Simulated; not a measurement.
# What LDA and CCSD(T) cost for C2H6Cl2NY

C2H6Cl2NY has 12 atoms, and is taken here as neutral and with spin multiplicity 1. A run at the CCSD(T)/def2-SVP level (139 basis functions) took 8.0 s, on 4 threads of an AMD EPYC 9R45 (Zen 5).

Neighbour distances include: Y–Cl 2.47 Å, Y–N 2.10 Å, Y–C 3.14 Å, C–N 1.44 to 1.45 Å. Single points, run with an electronic-structure code. Settings: core potential. Each run used 4 threads of an AMD EPYC 9R45 (Zen 5).

| Method | Basis | Energy (hartree) | Correlation energy (hartree) | HOMO–LUMO gap (eV) | Dipole (D) | Wall time | Notes |
| --- | --- | --- | --- | --- | --- | --- | --- |
| LDA | def2-TZVPP (317 functions) | −1089.29618 | – | 2.48 | – | 1.0 s |  |
| revPBE-D4 | def2-TZVPP (317 functions) | −1093.43066 | – | 2.63 | – | 1.6 s |  |
| B97M-V | def2-TZVPP (317 functions) | −1093.35600 | – | 2.94 | – | 6.5 s |  |
| r²SCAN-D4 | def2-TZVPP (317 functions) | −1093.46601 | – | 3.13 | 3.03 | 3.1 s | also forces |
| HSE06-D4 | def2-TZVPP (317 functions) | −1093.09439 | – | 3.74 | – | 2.5 s |  |
| PBE0-D4 | def2-TZVPP (317 functions) | −1093.11936 | – | 4.50 | – | 2.4 s |  |
| r²SCAN0-D4 | def2-TZVPP (317 functions) | −1093.41831 | – | 4.87 | – | 3.4 s |  |
| B2PLYP | def2-TZVPP (317 functions) | −1093.12959 | – | – | – | 4.3 s | 13 frozen orbitals |
| MP2 | def2-TZVPP (317 functions) | −1092.05805 | −1.19571 | – | – | 2.6 s | 13 frozen orbitals |
| RPA@PBE | def2-TZVPP (317 functions) | −1092.71735 | −1.92896 | – | – | 3.8 s | 13 frozen orbitals |
| CCSD(T) | def2-SVP (139 functions) | −1091.37988 | −0.98315 | – | – | 8.0 s | 13 frozen orbitals |

With matching settings and hardware, B2PLYP/def2-TZVPP took about 4.3 times as long as LDA/def2-TZVPP, MP2/def2-TZVPP about 2.6 times and RPA@PBE/def2-TZVPP about 3.8 times. No ratio to LDA/def2-TZVPP is drawn for r²SCAN-D4/def2-TZVPP or CCSD(T)/def2-SVP, since the runs differ in settings.

The CCSD(T)/def2-SVP run was launched with `dft run in.yaml --threads 4 --pin off --events-out ev --progress --plain --max-ram 11315MiB`.

Times are wall-clock times, each measured once on a host shared with other jobs, which makes it rough. The times of the program are those of a development build of December 2026. Unless noted, its times include a search for a lower state from other starts. The results hold for the settings shown, and need not be converged.
